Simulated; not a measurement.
# CH4FNO2Si: results and run times by method

CH4FNO2Si has 10 atoms, and is taken here as neutral and with spin multiplicity 1. A run at the CCSD(T)/def2-TZVPP level (253 basis functions) needed 4.7 min, on 4 threads of an Arm Neoverse V1. Every run below took under five minutes.

Neighbour distances include: Si–O 1.66 to 1.67 Å, Si–C 2.16 Å, C–F 1.35 Å, C–O 1.40 to 1.44 Å. Single points, run with an electronic-structure code. Hardware for each run: 4 threads of an Arm Neoverse V1.

| Method | Basis | Energy (hartree) | Correlation energy (hartree) | HOMO–LUMO gap (eV) | Dipole (D) | Wall time | Notes |
| --- | --- | --- | --- | --- | --- | --- | --- |
| PBE-D4 | def2-TZVPP (253 functions) | −634.76993 | – | 5.04 | 2.42 | 3.0 s | also forces |
| r²SCAN-D4 | def2-TZVPP (253 functions) | −635.09074 | – | 5.78 | 2.51 | 6.5 s | also forces |
| PBE0-D4 | def2-TZVPP (253 functions) | −634.80051 | – | 7.48 | – | 3.6 s |  |
| ωB97M-V | def2-TZVPP (253 functions) | −635.16463 | – | 11.66 | 2.60 | 14 s | also forces |
| ωB97X-V | def2-TZVPP (253 functions) | −635.12229 | – | 12.05 | – | 9.0 s |  |
| B2PLYP | def2-TZVPP (253 functions) | −634.93448 | – | – | – | 7.0 s | 10 frozen orbitals |
| MP2 | def2-QZVPP (475 functions) | −634.29785 | −1.29286 | – | – | 30 s | 10 frozen orbitals |
| CCSD(T) | def2-TZVPP (253 functions) | −634.24204 | −1.26218 | – | – | 4.7 min | 10 frozen orbitals |

With matching settings and hardware, r²SCAN-D4/def2-TZVPP took about 2.2 times as long as PBE-D4/def2-TZVPP, and ωB97M-V/def2-TZVPP about 4.5 times. No ratio to PBE-D4/def2-TZVPP is drawn for the other higher levels, since the runs differ in settings.

The CCSD(T)/def2-TZVPP run was launched with `dft run in.yaml --threads 4 --pin off --events-out ev --progress --plain --max-ram 10444MiB`.

Each time is the wall time of a single run on a shared host, where other jobs can slow it. The times of the program are those of a development build of December 2026. Unless noted, its times include a search for a lower state from other starts. The results hold for the settings shown, and need not be converged.
